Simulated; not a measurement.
# BGeSiH7O: results and run times by method

BGeSiH7O (SMILES O[SiH2][BH][GeH3]) has 11 atoms, and is taken here as neutral and with spin multiplicity 1. A run at the CCSD(T)/def2-TZVPP level (250 basis functions) took 1.7 min, on 4 threads of a virtual AMD Turin.

Neighbour distances include: B–Ge 2.06 Å, Si–O 1.65 Å, B–Si 2.00 Å, Ge–H 1.54 Å. Single points, run with an electronic-structure code. Each run used 4 threads of a virtual AMD Turin.

| Method | Basis | Energy (hartree) | Correlation energy (hartree) | HOMO–LUMO gap (eV) | Dipole (D) | Wall time | Notes |
| --- | --- | --- | --- | --- | --- | --- | --- |
| LDA | def2-TZVPP (250 functions) | −2465.61966 | – | 2.62 | – | 1.8 s |  |
| revPBE-D4 | def2-TZVPP (250 functions) | −2470.58925 | – | 2.80 | – | 2.3 s |  |
| B97M-V | def2-TZVPP (250 functions) | −2470.35552 | – | 3.28 | – | 8.5 s |  |
| r²SCAN-D4 | def2-TZVPP (250 functions) | −2470.73329 | – | 3.27 | 1.14 | 3.8 s | also forces |
| HSE06-D4 | def2-TZVPP (250 functions) | −2470.31129 | – | 4.11 | – | 4.0 s |  |
| PBE0-D4 | def2-TZVPP (250 functions) | −2470.32395 | – | 4.89 | – | 2.8 s |  |
| r²SCANh-D4 | def2-TZVPP (250 functions) | −2470.71937 | – | 4.04 | – | 5.5 s |  |
| PBE-QIDH | def2-TZVPP (250 functions) | −2469.89184 | – | – | – | 4.8 s | 16 frozen orbitals |
| MP2 | def2-QZVPP (483 functions) | −2469.06145 | −1.02647 | – | – | 29 s | 16 frozen orbitals |
| RPA@PBE | def2-TZVPP (250 functions) | −2469.15249 | −1.24297 | – | – | 6.0 s | 16 frozen orbitals |
| CCSD(T) | def2-TZVPP (250 functions) | −2468.78014 | −0.80131 | – | – | 1.7 min | 16 frozen orbitals |

At the same numerical settings on the same kind of machine, PBE-QIDH/def2-TZVPP took about 2.8 times as long as LDA/def2-TZVPP, RPA@PBE/def2-TZVPP about 3.4 times and CCSD(T)/def2-TZVPP about 59 times. No ratio to LDA/def2-TZVPP is drawn for r²SCAN-D4/def2-TZVPP or MP2/def2-QZVPP, since the runs differ in settings.

Each time is the wall time of a single run on a shared host, where other jobs can slow it. The program was a development build of December 2026, and later builds may differ in speed. Unless noted, its times include a search for a lower state from other starts. Results belong to these settings; their convergence is not shown here.
